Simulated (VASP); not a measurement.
The cost of calculations on Pr2TeO2

The system is a crystal of composition Pr2TeO2. A run at the r²SCAN level (5 atoms, 7×7×7 k mesh) took 1.7 h in VASP, with 1 MPI rank on an Intel Xeon (Emerald Rapids).

Cell: 5 atoms, space group I4/mmm, edges of 7.051 Å, angles of 146.6°, 146.6° and 48°, 21.16 Å³ per atom. Single points with forces, stress and populations, computed with VASP 6.6.1. Settings: a 7×7×7 k mesh; spin-polarised.

Method  Basis                    Gap (eV)  Pressure (GPa)  Largest force (eV/Å)  Net moment (μB)  Wall time  Hardware                                                Notes
PBE+U   PAW (O, Pr, Te), 600 eV  1.85      2.7             0.082                 4.00             56 min     1 MPI rank, Intel Xeon Platinum 8559C (Emerald Rapids)  U = 8 eV on Pr
r²SCAN  PAW (O, Pr, Te), 800 eV  0.63      −0.3            0.192                 0.00             1.7 h      1 MPI rank, Intel Xeon (Emerald Rapids)                 also fields on a grid

No ratio is drawn from the two times, since the runs differ in hardware and settings. The time of r²SCAN includes a first step with PBE, which took 47 min.

Each step of the r²SCAN run was launched with:
    mpirun -np 1 vasp_std > vasp.out

Times are wall-clock times, each measured once on a shared host, where other jobs can slow it. Gaps are read on the k mesh, which can miss the band edges. Some runs may not have reached the lowest state. The results hold for the settings shown, and need not be converged.
